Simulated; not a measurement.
TeO2: results and run times by method

The system is a crystal of composition TeO2. A run at the HSE06 level (3 atoms, 6×6×6 k mesh) needed 19 s, on 2 threads of an Arm Neoverse V1. Every run below took under a minute.

Cell: 3 atoms, space group Fm-3m, edges of 3.808 Å, angles of 60°, 13.02 Å³ per atom. Single points with forces and stress, run with an electronic-structure code. Settings: no spin polarisation. Each run used 2 threads of an Arm Neoverse V1.

Method  Basis        k mesh    Gap (eV)  Pressure (GPa)  Wall time  Notes
PBE     PAW, 420 eV  10×10×10  0.82      0.2             1.2 s
r²SCAN  PAW, 500 eV  10×10×10  1.00      −4.8            3.5 s      also populations and fields on a grid
HSE06   PAW, 420 eV  6×6×6     1.64      −8.9            19 s       also populations and fields on a grid

No ratio to PBE is drawn for r²SCAN or HSE06, since the runs differ in settings.

The HSE06 run was launched with:
    dft run input.yaml --threads 2 --pin off --max-ram 2662MiB --backend cpu --events-out ev --progress --plain --runs-dir out

Each time is the wall time of a single run on a shared host, where other jobs can slow it. The times of the program are those of a development build of December 2026. Gaps are read on the k mesh, which can miss the band edges. Results belong to these settings; their convergence is not shown here.
